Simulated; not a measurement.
# Rh2CuO4: results and run times by method

The system is a crystal of composition Rh2CuO4. A relaxation of cell and atoms at the r²SCAN level (14 atoms, 6×6×6 k mesh) finished in 34 s, on 4 threads of an AMD EPYC 9R45 (Zen 5). Every run below took under ten minutes.

Starting cell: 14 atoms, space group I4_1/amd, edges of 5.888 Å, angles of 116.7°, 116.7° and 95.7°, 10.76 Å³ per atom. Relaxations of cell and atoms, run with an electronic-structure code. Settings: a 6×6×6 k mesh.
- PBE (plane waves to 420 eV with PAW; spin-polarised; also populations): 4.9 min on 4 threads of an Arm Neoverse V1; relaxed volume 11.34 Å³/atom, no gap, net moment 1.98 μB
- r²SCAN (plane waves to 500 eV with PAW (an earlier set); no spin polarisation): 34 s on 4 threads of an AMD EPYC 9R45 (Zen 5); relaxed volume 11.00 Å³/atom, no gap

No ratio is drawn from the two times, since the runs differ in hardware and settings.

The r²SCAN run was launched with `dft run input.yaml --threads 4 --pin off --max-ram 10240MiB --backend cpu --events-out ev --progress --plain --runs-dir out`.

Each time is the wall time of a single run on a host shared with other jobs, which makes it rough. The program was a development build of December 2026, and later builds may differ in speed. With spin, its times can include a search for a lower state. Results belong to these settings; their convergence is not shown here.
